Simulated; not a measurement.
# What HF and r²SCAN cost for C4H10B2

C4H10B2 has 16 atoms, and is taken here as neutral and with spin multiplicity 1. A run at the r²SCAN-D4/def2-SVP level (134 basis functions) finished in 1.4 s, on 2 threads of an Intel Xeon 6975P-C (Granite Rapids).

Neighbour distances include: C–C 1.52 to 1.54 Å, B–C 1.41 Å, B–B 1.57 Å, C–H 1.09 Å. No bond of normal length joins C4H8B2, H and H, which come within 0.78 Å. Single points, run with an electronic-structure code. Hardware for each run: 2 threads of an Intel Xeon 6975P-C (Granite Rapids).

| Method | Basis | Energy (hartree) | HOMO–LUMO gap (eV) | Wall time | Notes |
| --- | --- | --- | --- | --- | --- |
| r²SCAN-D4 | def2-SVP (134 functions) | −207.69824 | 2.93 | 1.4 s | no search from other starts |
| HF | STO-3G (40 functions) | −204.02439 | – | 0.16 s |  |

No ratio is drawn from the two times, since the runs differ in settings.

The r²SCAN-D4/def2-SVP run was launched with `dft run input.yaml --threads 2 --pin off --max-ram 5220MiB --events-out events.jsonl --progress --plain --runs-dir runs`.

Times are wall-clock times, each measured once on a host shared with other jobs, which makes it rough. The program was a development build of December 2026, and later builds may differ in speed. Unless noted, its times include a search for a lower state from other starts. The results hold for the settings shown, and need not be converged.
